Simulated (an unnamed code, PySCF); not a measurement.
# CH4BClSi: results and run times by method

CH4BClSi (SMILES ClC1B[SiH2]1) has 8 atoms, and is taken here as neutral and with spin multiplicity 1. A run at the CCSD(T)/CRENBL level (80 basis functions) needed 26 s in PySCF, on 1 thread of an Arm Neoverse V2.

Neighbour distances include: C–Cl 1.85 Å, Si–C 1.93 Å, B–Si 1.99 Å, B–C 1.55 Å. Single point, computed with PySCF 2.14.0. Settings: CRENBL (80 functions); core potential. CCSD(T) took 26 s on 1 thread of an Arm Neoverse V2. Result: energy −29.14242 hartree, correlation energy −0.30108 hartree.

Neighbour distances at the start include: C–Cl 1.72 Å, Si–C 1.79 Å, B–Si 2.03 Å, B–C 1.55 Å. Geometry optimisation, run with the unnamed code. Settings: def2-SVP (84 functions); PBE-D4. Result: energy −814.26279 hartree, dipole 1.95 D.

The CCSD(T)/CRENBL run was launched with `OMP_NUM_THREADS=1 python job.py`.

Times are wall-clock times, each measured once on a shared host, where other jobs can slow it. Results belong to these settings; their convergence is not shown here.
